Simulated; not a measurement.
# C2H6ClGa at 3 levels of theory: results, times and hardware

C2H6ClGa has 10 atoms, and is taken here as neutral and with spin multiplicity 1. A run at the CCSD(T)/def2-SVP level (108 basis functions) finished in 10 s, on 2 threads of an Arm Neoverse V1.

Neighbour distances include: Ga–Cl 2.71 Å, Ga–C 2.00 Å, C–Cl 1.88 Å, C–C 1.51 Å. Single points, run with an electronic-structure code. Each one ran with 2 threads of an Arm Neoverse V1.
- MP2 (def2-TZVPP, 236 functions; 16 frozen orbitals): 6.0 s; energy −2462.77376 hartree, correlation energy −0.77650 hartree
- CCSD(T) (def2-SVP, 108 functions; 16 frozen orbitals): 10 s; energy −2462.20441 hartree, correlation energy −0.69924 hartree

No ratio is drawn from the two times, since the runs differ in settings.

Another geometry was used too. Neighbour distances include: Ga–Cl 2.32 Å, Ga–C 2.02 Å, C–Cl 1.88 Å, C–C 1.51 Å. Single point, computed with an electronic-structure code. Settings: def2-SVP (108 functions); no search from other starts. r²SCAN-D4 took 1.9 s on 2 threads of an Arm Neoverse V1. Result: energy −2464.31409 hartree.

The CCSD(T)/def2-SVP run was launched with `dft run input.yaml --threads 2 --pin off --max-ram 4350MiB --events-out events.jsonl --progress --plain --runs-dir runs`.

Times are wall-clock times, each measured once on a shared host, where other jobs can slow it. The program was a development build of December 2026, and later builds may differ in speed. Unless noted, its times include a search for a lower state from other starts. The results hold for the settings shown, and need not be converged.
